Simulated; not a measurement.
# The cost of calculations on Ba13

Ba13 has 13 atoms, and is taken here with a charge of +1 and with spin multiplicity 2. A run at the RPA@PBE/def2-TZVP level (520 basis functions) finished in 44 s, on one NVIDIA H100 GPU and 2 threads of an AMD EPYC 7R13 (Zen 3), building on an earlier run. Every run below took under five minutes.

Neighbour distances: Ba–Ba 3.96 to 5.11 Å. Single points, computed with an electronic-structure code. Settings: def2-TZVP (520 functions); unrestricted; no search from other starts; core potential; started from an earlier run. Each run used one NVIDIA H100 GPU and 2 threads of an AMD EPYC 7R13 (Zen 3).
- PBE (density fitting; also forces): 70 s; energy −331.46665 hartree
- r²SCAN (density fitting): 82 s; energy −331.29079 hartree
- HSE06 (density fitting): 62 s; energy −331.15321 hartree
- PBE0 (density fitting): 91 s; energy −331.15724 hartree
- MP2 (no frozen orbitals): 29 s; energy −328.41761 hartree, correlation energy −2.12122 hartree
- RPA@PBE (no frozen orbitals): 44 s; energy −329.92638 hartree, correlation energy −3.90561 hartree

No ratio to PBE is drawn for the higher levels, since the runs differ in settings. ⟨S²⟩ of the unrestricted determinant reaches 9.30, against 0.75 for a pure spin state.

The RPA@PBE run was launched with `dft run in.yaml --threads 2 --pin off --events-out ev --progress --plain --max-ram 32768MiB --backend cuda --devices 0, --max-vram 18GiB`.

Each time is the wall time of a single run on a host shared with other jobs, which makes it rough. Other jobs may have used the GPU too. The times of the program are those of a development build of December 2026. The results hold for the settings shown, and need not be converged.
